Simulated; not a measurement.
# The cost of calculations on LaNi3CuAl

The system is a crystal of composition LaNi3CuAl. A run at the r²SCAN level (6 atoms, 8×8×8 k mesh) took 4.5 min, on 2 threads of an AMD EPYC (Zen 3). Every run below took under ten minutes.

Cell: 6 atoms, space group P2/m, edges of 5.028, 4.071 and 5.111 Å, angles of 90°, 118.5° and 90°, 15.32 Å³ per atom. Single points with forces and stress, run with an electronic-structure code. Settings: no spin polarisation.

| Method | Basis | k mesh | Gap (eV) | Pressure (GPa) | Largest force (eV/Å) | Wall time | Hardware | Notes |
| --- | --- | --- | --- | --- | --- | --- | --- | --- |
| PBE | PAW, 420 eV | 10×10×10 | none | 0.8 | 0.068 | 5.6 min | 2 threads, Arm Neoverse N1 | also analysis of states |
| r²SCAN | PAW, 500 eV | 8×8×8 | none | −2.3 | 0.081 | 4.5 min | 2 threads, AMD EPYC (Zen 3) | also Bader charges and fields on a grid |

No ratio is drawn from the two times, since the runs differ in hardware and settings.

The r²SCAN run was launched with `dft run input.yaml --threads 2 --pin off --max-ram 4096MiB --backend cpu --events-out ev --progress --plain --runs-dir out`.

Each time is the wall time of a single run on a shared host, where other jobs can slow it. The times of the program are those of a development build of December 2026. Results belong to these settings; their convergence is not shown here.
